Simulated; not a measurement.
# CH8FNSi2: results and run times by method

CH8FNSi2 (SMILES FCN[SiH2][SiH3]) has 13 atoms, and is taken here as neutral and with spin multiplicity 1. A run at the CCSD(T)/def2-TZVPP level (289 basis functions) took 5.8 min, on 4 threads of an Arm Neoverse V1. Every run below took under ten minutes.

Neighbour distances include: Si–Si 2.35 Å, Si–N 1.74 Å, C–F 1.41 Å, C–N 1.40 Å. Single points, computed with an electronic-structure code. Each run used 4 threads of an Arm Neoverse V1.

| Method | Basis | Energy (hartree) | Correlation energy (hartree) | HOMO–LUMO gap (eV) | Dipole (D) | Wall time | Notes |
| --- | --- | --- | --- | --- | --- | --- | --- |
| PBE-D4 | def2-TZVPP (289 functions) | −776.09528 | – | 5.15 | 1.70 | 3.7 s | also forces |
| r²SCAN-D4 | def2-TZVPP (289 functions) | −776.46145 | – | 5.71 | 1.73 | 7.5 s | also forces |
| PBE0-D4 | def2-TZVPP (289 functions) | −776.16453 | – | 7.22 | – | 4.8 s |  |
| ωB97M-V | def2-TZVPP (289 functions) | −776.48677 | – | 11.05 | 1.72 | 18 s | also forces |
| ωB97X-V | def2-TZVPP (289 functions) | −776.46013 | – | 11.54 | – | 12 s |  |
| B2PLYP | def2-TZVPP (289 functions) | −776.23047 | – | – | – | 8.5 s | 13 frozen orbitals |
| MP2 | def2-QZVPP (551 functions) | −775.37736 | −0.95318 | – | – | 37 s | 13 frozen orbitals |
| CCSD(T) | def2-TZVPP (289 functions) | −775.37173 | −0.97456 | – | – | 5.8 min | 13 frozen orbitals |

With matching settings and hardware, r²SCAN-D4/def2-TZVPP took about 2.1 times as long as PBE-D4/def2-TZVPP, and ωB97M-V/def2-TZVPP about 4.8 times. No ratio to PBE-D4/def2-TZVPP is drawn for the other higher levels, since the runs differ in settings.

The CCSD(T)/def2-TZVPP run was launched with `dft run in.yaml --threads 4 --pin off --events-out ev --progress --plain --max-ram 10444MiB`.

Times are wall-clock times, each measured once on a shared host, where other jobs can slow it. The program was a development build of December 2026, and later builds may differ in speed. Unless noted, its times include a search for a lower state from other starts. Results belong to these settings; their convergence is not shown here.
